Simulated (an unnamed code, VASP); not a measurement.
# Timings for In3Cl: PBE and r²SCAN

The system is a crystal of composition In3Cl. A run at the r²SCAN level (8 atoms, 6×6×6 k mesh) took 39 s in the unnamed code, on 1 thread of an Arm Neoverse V2.

Starting cell: 8 atoms, space group P6_3/mmc, edges of 6.581, 6.581 and 6.119 Å, angles of 90°, 90° and 120°, 28.69 Å³ per atom. Relaxation of cell and atoms, run with VASP 6.6.1. Settings: plane waves to 600 eV with PAW (Cl, In_d); a 6×6×6 k mesh; no spin polarisation; PBE. Result: relaxed volume 28.67 Å³/atom, no gap.

Another cell: 8 atoms, space group P6_3/mmc, edges of 6.385, 6.385 and 5.845 Å, angles of 90°, 90° and 120°, 25.79 Å³ per atom. Single point with forces and stress, computed with the unnamed code. Settings: plane waves to 500 eV with PAW; a 6×6×6 k mesh; no spin polarisation. r²SCAN took 39 s on 1 thread of an Arm Neoverse V2. Result: no gap, pressure 4.6 GPa, largest force 1.910 eV/Å.

The forces show that the atoms are well away from equilibrium.

The r²SCAN run was launched with `dft run input.yaml --threads 1 --pin off --max-ram 2560MiB --backend cpu --events-out ev --progress --plain --runs-dir out`.

Times are wall-clock times, each measured once on a shared host, where other jobs can slow it. The times of the unnamed code are those of a development build of December 2026. The results hold for the settings shown, and need not be converged.
